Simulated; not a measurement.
# C3H15NOSi at 12 levels of theory: results, times and hardware

C3H15NOSi has 21 atoms, and is taken here as neutral and with spin multiplicity 1. A run at the CCSD(T)/def2-TZVPP level (407 basis functions) needed 26 s, on one NVIDIA H100 GPU and 4 threads of an AMD EPYC 7R13 (Zen 3). Every run below took under a minute.

Neighbour distances include: Si–N 1.76 Å, Si–C 1.86 to 1.87 Å, O–H 0.96 to 0.98 Å, N–H 1.01 Å. No bond of normal length joins C3H11NSi, H2 and H2O, which come within 1.93 Å. The geometry need not be a minimum. Single points, computed with an electronic-structure code.

| Method | Basis | Energy (hartree) | Correlation energy (hartree) | HOMO–LUMO gap (eV) | Wall time | Hardware | Notes |
| --- | --- | --- | --- | --- | --- | --- | --- |
| LDA | def2-TZVPP (407 functions) | −539.61841 | – | – | 4.2 s | 1 × NVIDIA H100 + 4 threads, AMD EPYC 7R13 (Zen 3) |  |
| PBE-D4 | def2-TZVPP (407 functions) | −542.51147 | – | – | 6.5 s | 1 × NVIDIA H100 + 4 threads, AMD EPYC 7R13 (Zen 3) |  |
| B97M-V | def2-TZVPP (407 functions) | −542.88233 | – | – | 4.9 s | 1 × NVIDIA H100 + 4 threads, AMD EPYC 7R13 (Zen 3) |  |
| r²SCAN-D4 | def2-TZVPP (407 functions) | −542.81515 | – | – | 4.5 s | 1 × NVIDIA H100 + 4 threads, AMD EPYC 7R13 (Zen 3) |  |
| HF | STO-3G (49 functions) | −534.13282 | – | – | 0.30 s | 4 threads, AMD EPYC 7R13 (Zen 3) |  |
| B3LYP-D4 | def2-TZVPP (407 functions) | −543.05024 | – | – | 3.4 s | 1 × NVIDIA H100 + 4 threads, AMD EPYC 7R13 (Zen 3) |  |
| PBE0-D4 | def2-TZVPP (407 functions) | −542.57316 | – | 8.09 | 4.6 s | 1 × NVIDIA H100 + 4 threads, AMD EPYC 7R13 (Zen 3) |  |
| ωB97M-V | def2-TZVPP (407 functions) | −542.82279 | – | – | 6.5 s | 1 × NVIDIA H100 + 4 threads, AMD EPYC 7R13 (Zen 3) |  |
| PBE-QIDH | def2-TZVPP (407 functions) | −542.45000 | – | – | 3.9 s | 1 × NVIDIA H100 + 4 threads, AMD EPYC 7R13 (Zen 3) | 10 frozen orbitals |
| MP2 | def2-QZVPP (805 functions) | −542.02802 | −1.26487 | – | 11 s | 1 × NVIDIA H100 + 4 threads, AMD EPYC 7R13 (Zen 3) | 10 frozen orbitals |
| RPA@PBE | def2-TZVPP (407 functions) | −542.66296 | −1.98535 | – | 4.5 s | 1 × NVIDIA H100 + 4 threads, AMD EPYC 7R13 (Zen 3) | 10 frozen orbitals |
| CCSD(T) | def2-TZVPP (407 functions) | −542.03954 | −1.29834 | – | 26 s | 1 × NVIDIA H100 + 4 threads, AMD EPYC 7R13 (Zen 3) | 10 frozen orbitals |

No ratio to PBE-D4/def2-TZVPP is drawn for the higher levels, because of different settings or a GPU on a shared host.

The CCSD(T)/def2-TZVPP run was launched with `dft run in.yaml --threads 4 --pin off --events-out ev --progress --plain --max-ram 66560MiB --backend cuda --devices 0, --max-vram 37GiB`.

Times are wall-clock times, each measured once on a host shared with other jobs, which makes it rough. Other jobs may have used the GPU too. The times of the program are those of a development build of December 2026. Unless noted, its times include a search for a lower state from other starts. Results belong to these settings; their convergence is not shown here.
